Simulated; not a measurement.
# Timings for CH7BSiSn: HF and r²SCAN

CH7BSiSn (SMILES B[SiH]=[SnH][CH3]) has 11 atoms, and is taken here as neutral and with spin multiplicity 1. A run at the r²SCAN-D4/def2-SVP level (107 basis functions) finished in 1.8 s, on 2 threads of an Arm Neoverse V2. Every run below took under ten seconds.

Neighbour distances include: Sn–Si 2.59 Å, Sn–C 2.27 Å, B–Si 1.92 Å, Sn–H 1.83 Å. Single points, computed with an electronic-structure code. Each run used 2 threads of an Arm Neoverse V2.

| Method | Basis | Energy (hartree) | Wall time | Notes |
| --- | --- | --- | --- | --- |
| r²SCAN-D4 | def2-SVP (107 functions) | −570.70754 | 1.8 s | no search from other starts; core potential |
| HF | STO-3G (53 functions) | −6314.62486 | 0.38 s |  |

No cost ratio is given, since the runs differ in settings.

The r²SCAN-D4/def2-SVP run was launched with `dft run input.yaml --threads 2 --pin off --max-ram 4350MiB --events-out events.jsonl --progress --plain --runs-dir runs`.

Each time is the wall time of a single run on a shared host, where other jobs can slow it. The times of the program are those of a development build of December 2026. Unless noted, its times include a search for a lower state from other starts. The results hold for the settings shown, and need not be converged.
